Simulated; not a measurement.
# C10H22 at 3 levels of theory: results, times and hardware

C10H22 has 32 atoms, and is taken here with a charge of +1 and with spin multiplicity 2. A run at the PBE0-D4/def2-TZVP level (442 basis functions) finished in 3.8 min, on 4 threads of an Arm Neoverse V1. Every run below took under five minutes.

Neighbour distances: C–C 1.53 Å, C–H 1.11 Å. Single points, computed with an electronic-structure code. Settings: def2-TZVP (442 functions); unrestricted; no search from other starts. Each run used 4 threads of an Arm Neoverse V1.

| Method | Energy (hartree) | Wall time | Notes |
| --- | --- | --- | --- |
| PBE-D4 | −393.56876 | 30 s | started from an earlier run |
| HF | −391.25149 | 3.3 min | started from an earlier run |
| PBE0-D4 | −393.62000 | 3.8 min |  |

No ratio to PBE-D4 is drawn for PBE0-D4, since the runs differ in settings.

The PBE0-D4 run was launched with `dft run in.yaml --threads 4 --pin off --events-out ev --progress --plain --max-ram 9574MiB`.

Times are wall-clock times, each measured once on a shared host, where other jobs can slow it. The times of the program are those of a development build of December 2026. Results belong to these settings; their convergence is not shown here.
